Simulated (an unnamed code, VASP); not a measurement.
# Timings for AgZnF3: PBE and r²SCAN

The system is a crystal of composition AgZnF3. A relaxation of cell and atoms at the r²SCAN+rVV10 level (10 atoms, 6×6×6 k mesh) finished in 43 s in the unnamed code, on 4 threads of an Arm Neoverse V2.

Starting cell: 10 atoms, space group R-3, edges of 6.301 Å, angles of 50.5°, 13.70 Å³ per atom. Relaxation of cell and atoms, computed with the unnamed code. Settings: plane waves to 500 eV with PAW; a 6×6×6 k mesh; no spin polarisation. r²SCAN+rVV10 took 43 s on 4 threads of an Arm Neoverse V2. Result: relaxed volume 13.53 Å³/atom, gap 1.73 eV.

Starting cell: 10 atoms, space group R-3, edges of 6.411 Å, angles of 50.8°, 14.59 Å³ per atom. Relaxation of cell and atoms, run with VASP 6.6.1. Settings: plane waves to 600 eV with PAW (Ag, F, Zn); a 6×6×6 k mesh; no spin polarisation; PBE+U (U = 8 eV on Ag). Result: relaxed volume 14.20 Å³/atom, gap 2.88 eV.

The r²SCAN+rVV10 run was launched with `dft run input.yaml --threads 4 --pin off --max-ram 4608MiB --backend cpu --events-out ev --progress --plain --runs-dir out`.

Times are wall-clock times, each measured once on a host shared with other jobs, which makes it rough. The times of the unnamed code are those of a development build of December 2026. Gaps are read on the k mesh, which can miss the band edges. Results belong to these settings; their convergence is not shown here.
